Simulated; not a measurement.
Ti2O4: results and run times by method

Ti2O4 has 6 atoms, and is taken here with a charge of −1 and with spin multiplicity 2. A run at the RPA@PBE/def2-TZVPD level (256 basis functions) needed 21 s, on 4 threads of an Arm Neoverse V1, building on an earlier run. Every run below took under a minute.

Neighbour distances: Ti–Ti 2.84 Å, Ti–O 1.65 to 1.88 Å, O–O 1.47 Å. Single points, run with an electronic-structure code. Settings: def2-TZVPD (256 functions); unrestricted; no search from other starts; started from an earlier run. Each run used 4 threads of an Arm Neoverse V1.

Method     Energy (hartree)  Correlation energy (hartree)  Wall time  Notes
PBE-D4     −1999.40565       –                             14 s       also forces
B97M-V     −1999.58161       –                             43 s
r²SCAN-D4  −1999.91859       –                             50 s
HF         −1996.48768       –                             30 s
PBE0-D4    −1999.37112       –                             41 s
PBE-QIDH   −1999.04601       –                             37 s       14 frozen orbitals
MP2        −1998.14133       −1.65363                      22 s       14 frozen orbitals
RPA@PBE    −1998.86321       −2.63013                      21 s       14 frozen orbitals

No ratio to PBE-D4 is drawn for the higher levels, since the runs differ in settings. The highest filled level lies above zero in at least one run, where the extra charge is then held only by the finite basis. ⟨S²⟩ of the unrestricted determinant reaches 1.70, against 0.75 for a pure spin state.

The RPA@PBE run was launched with:
    dft run in.yaml --threads 4 --pin off --events-out ev --progress --plain --max-ram 4787MiB

Times are wall-clock times, each measured once on a shared host, where other jobs can slow it. The times of the program are those of a development build of December 2026. The results hold for the settings shown, and need not be converged.
